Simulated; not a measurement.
How long does CCSD(T) take for CHFInSi?

CHFInSi has 5 atoms, and is taken here with a charge of −1 and with spin multiplicity 1. A run at the CCSD(T)/def2-SVPD level (107 basis functions) needed 51 s, on 1 thread of an AMD EPYC (Zen 3).

Neighbour distances: In–F 2.10 Å, In–C 2.47 Å, Si–C 1.67 Å, C–H 1.09 Å. Single points, run with an electronic-structure code. Settings: core potential. Hardware for each run: 1 thread of an AMD EPYC (Zen 3).

Method   Basis                        Energy (hartree)  Correlation energy (hartree)  HOMO–LUMO gap (eV)  Wall time  Notes
PBE0     def2-TZVPD (185 functions)   −618.01670        –                             3.94                22 s       also forces
MP2      def2-TZVPPD (198 functions)  −616.92586        −0.82344                      –                   23 s       11 frozen orbitals
CCSD(T)  def2-SVPD (107 functions)    −616.41684        −0.57847                      –                   51 s       11 frozen orbitals

No ratio to PBE0/def2-TZVPD is drawn for MP2/def2-TZVPPD or CCSD(T)/def2-SVPD, since the runs differ in settings.

The CCSD(T)/def2-SVPD run was launched with:
    dft run input.yaml --threads 1 --pin off --max-ram 2610MiB --events-out events.jsonl --progress --plain --runs-dir runs

Each time is the wall time of a single run on a shared host, where other jobs can slow it. The times of the program are those of a development build of December 2026. Unless noted, its times include a search for a lower state from other starts. Results belong to these settings; their convergence is not shown here.
